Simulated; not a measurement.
What PBE and RPA@PBE cost for Si3Se3

Si3Se3 has 6 atoms, and is taken here with a charge of −1 and with spin multiplicity 2. A run at the RPA@PBE/def2-TZVPD level (300 basis functions) finished in 24 s, on 4 threads of an Arm Neoverse V1, building on an earlier run. Every run below took under a minute.

Neighbour distances: Si–Se 2.34 to 2.53 Å, Si–Si 2.48 Å. Single points, run with an electronic-structure code. Settings: def2-TZVPD (300 functions); unrestricted; no search from other starts; started from an earlier run. Hardware for each run: 4 threads of an Arm Neoverse V1.

Method      Energy (hartree)  Correlation energy (hartree)  Wall time  Notes
PBE-D4      −8071.89116       –                             16 s       also forces
revPBE-D4   −8072.64718       –                             15 s
B97M-V      −8071.82433       –                             52 s
r²SCAN-D4   −8073.26591       –                             33 s
PBE0-D4     −8072.18011       –                             28 s
r²SCAN0-D4  −8073.22634       –                             47 s
MP2         −8067.63565       −1.13776                      38 s       42 frozen orbitals
RPA@PBE     −8068.14613       −1.75255                      24 s       42 frozen orbitals

No ratio to PBE-D4 is drawn for the higher levels, since the runs differ in settings.

The RPA@PBE run was launched with:
    dft run in.yaml --threads 4 --pin off --events-out ev --progress --plain --max-ram 4787MiB

Each time is the wall time of a single run on a shared host, where other jobs can slow it. The program was a development build of December 2026, and later builds may differ in speed. The results hold for the settings shown, and need not be converged.
